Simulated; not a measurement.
# CH4Cl2SiTe at 2 levels of theory: results, times and hardware

CH4Cl2SiTe has 9 atoms, and is taken here as neutral and with spin multiplicity 1. A run at the r²SCAN-D4/def2-SVP level (114 basis functions) finished in 2.5 s, on 2 threads of an Intel Xeon Platinum 8259CL (Cascade Lake). Every run below took under ten seconds.

Neighbour distances include: Te–Cl 2.96 Å, Si–Te 2.69 Å, C–Te 2.13 Å, Si–Cl 2.07 to 2.23 Å. Single points, computed with an electronic-structure code. Hardware for each run: 2 threads of an Intel Xeon Platinum 8259CL (Cascade Lake).

| Method | Basis | Energy (hartree) | Wall time | Notes |
| --- | --- | --- | --- | --- |
| r²SCAN-D4 | def2-SVP (114 functions) | −1518.06467 | 2.5 s | no search from other starts; core potential |
| HF | STO-3G (63 functions) | −7781.69058 | 0.91 s |  |

No ratio is drawn from the two times, since the runs differ in settings.

The r²SCAN-D4/def2-SVP run was launched with `dft run input.yaml --threads 2 --pin off --max-ram 4350MiB --events-out events.jsonl --progress --plain --runs-dir runs`.

Times are wall-clock times, each measured once on a host shared with other jobs, which makes it rough. The times of the program are those of a development build of December 2026. Unless noted, its times include a search for a lower state from other starts. The results hold for the settings shown, and need not be converged.
